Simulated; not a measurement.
CH6GeOSe: results and run times by method

CH6GeOSe (SMILES C[Se][GeH2][OH]) has 10 atoms, and is taken here as neutral and with spin multiplicity 1. A run at the CCSD(T)/def2-TZVPP level (242 basis functions) took 4.0 min, on 4 threads of an Arm Neoverse V2. Every run below took under five minutes.

Neighbour distances include: Ge–Se 2.34 Å, C–Se 1.96 Å, Ge–O 1.78 Å, Ge–H 1.53 to 1.54 Å. Single points, run with an electronic-structure code. Each one ran with 4 threads of an Arm Neoverse V2.

Method     Basis                       Energy (hartree)  Correlation energy (hartree)  HOMO–LUMO gap (eV)  Dipole (D)  Wall time  Notes
PBE-D4     def2-TZVPP (242 functions)  −4594.78440       –                             4.54                0.62        2.5 s      also forces
r²SCAN-D4  def2-TZVPP (242 functions)  −4595.51434       –                             5.07                0.63        5.5 s      also forces
B3LYP-D4   def2-TZVPP (242 functions)  −4595.69422       –                             6.06                0.60        5.5 s      also forces
PBE0-D4    def2-TZVPP (242 functions)  −4594.92378       –                             6.57                –           3.5 s
ωB97X-V    def2-TZVPP (242 functions)  −4595.14636       –                             10.90               –           9.0 s
B2PLYP     def2-TZVPP (242 functions)  −4594.75841       –                             –                   –           6.0 s      20 frozen orbitals
MP2        def2-QZVPP (472 functions)  −4593.18135       −1.55240                      –                   –           23 s       20 frozen orbitals
CCSD(T)    def2-TZVPP (242 functions)  −4592.54920       −1.01529                      –                   –           4.0 min    20 frozen orbitals

With matching settings and hardware, r²SCAN-D4/def2-TZVPP took about 2.2 times as long as PBE-D4/def2-TZVPP, and B3LYP-D4/def2-TZVPP about 2.2 times. No ratio to PBE-D4/def2-TZVPP is drawn for the other higher levels, since the runs differ in settings.

The CCSD(T)/def2-TZVPP run was launched with:
    dft run in.yaml --threads 4 --pin off --events-out ev --progress --plain --max-ram 10444MiB

Each time is the wall time of a single run on a host shared with other jobs, which makes it rough. The program was a development build of December 2026, and later builds may differ in speed. Unless noted, its times include a search for a lower state from other starts. The results hold for the settings shown, and need not be converged.
